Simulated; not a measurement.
# C4H15GeN3: results and run times by method

C4H15GeN3 has 23 atoms, and is taken here as neutral and with spin multiplicity 1. A run at the RPA@PBE/def2-TZVP level (355 basis functions) finished in 39 s, on 4 threads of an Intel Xeon at 2.5 GHz, building on an earlier run.

Neighbour distances include: Ge–N 1.84 to 1.86 Å, Ge–C 1.96 Å, C–N 1.45 Å, N–H 1.02 to 1.03 Å. Single points, computed with an electronic-structure code. Settings: no search from other starts. Hardware for each run: 4 threads of an Intel Xeon at 2.5 GHz.

| Method | Basis | Energy (hartree) | Correlation energy (hartree) | HOMO–LUMO gap (eV) | Wall time | Notes |
| --- | --- | --- | --- | --- | --- | --- |
| PBE-D4 | def2-TZVP (355 functions) | −2402.13809 | – | 4.58 | 15 s | started from an earlier run |
| r²SCAN-D4 | def2-TZVP (355 functions) | −2402.66685 | – | 5.44 | 23 s | started from an earlier run |
| HF | 6-31G (120 functions) | −2398.46838 | – | 14.17 | 6.0 s |  |
| B3LYP-D4 | def2-TZVP (355 functions) | −2402.95412 | – | 6.22 | 26 s | started from an earlier run |
| BHLYP-D4 | def2-TZVP (355 functions) | −2402.66118 | – | 8.69 | 27 s | started from an earlier run |
| CAM-B3LYP-D4 | def2-TZVP (355 functions) | −2402.83551 | – | 8.93 | 34 s | started from an earlier run |
| PBE-QIDH | 6-31G* (160 functions) | −2401.30241 | – | – | 23 s | 16 frozen orbitals |
| MP2 | def2-TZVP (355 functions) | −2400.63291 | −1.56844 | – | 39 s | 16 frozen orbitals; started from an earlier run |
| RPA@PBE | def2-TZVP (355 functions) | −2401.49944 | −2.53435 | – | 39 s | 16 frozen orbitals; started from an earlier run |

No ratio to PBE-D4/def2-TZVP is drawn for the higher levels, because of different settings or a start from an earlier run.

The RPA@PBE/def2-TZVP run was launched with `dft run in.yaml --threads 4 --pin off --events-out ev --progress --plain --max-ram 4787MiB`.

Each time is the wall time of a single run on a shared host, where other jobs can slow it. The times of the program are those of a development build of December 2026. Results belong to these settings; their convergence is not shown here.
